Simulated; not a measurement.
# Timings for AsBr: PBE, CCSD(T) and more

AsBr has 2 atoms, and is taken here as neutral and with spin multiplicity 5, which need not be its ground state. A run at the CCSD(T)/def2-QZVPP level (178 basis functions) finished in 20 min, on 1 thread of an Arm Neoverse V2.

Neighbour distances: As–Br 2.30 Å. Single points, run with an electronic-structure code. Settings: def2-QZVPP (178 functions). Each one ran with 1 thread of an Arm Neoverse V2.

| Method | Energy (hartree) | Correlation energy (hartree) | Wall time | Notes |
| --- | --- | --- | --- | --- |
| BLYP | −4810.00521 | – | 30 s | unrestricted |
| PBE | −4809.20919 | – | 31 s | unrestricted |
| B97M-V | −4809.03856 | – | 1.7 min | unrestricted |
| r²SCAN | −4809.89971 | – | 86 s | unrestricted |
| HF | −4806.55907 | – | 50 s | unrestricted |
| B3LYP | −4809.99166 | – | 73 s | unrestricted |
| PBE0 | −4809.35725 | – | 49 s | unrestricted |
| ωB97M-V | −4809.65172 | – | 2.6 min | unrestricted |
| B2PLYP | −4809.09492 | – | 82 s | 28 frozen orbitals; unrestricted |
| CCSD(T) | −4806.84937 | −0.29647 | 20 min | 28 frozen orbitals; restricted open-shell |

No ratio to PBE is drawn for the higher levels, because of different settings or searches for a lower state.

The CCSD(T) run was launched with `dft run in.yaml --threads 1 --pin off --events-out ev --progress --plain --max-ram 2393MiB`.

Times are wall-clock times, each measured once on a host shared with other jobs, which makes it rough. The times of the program are those of a development build of December 2026. Unless noted, its times include a search for a lower state from other starts. The results hold for the settings shown, and need not be converged.
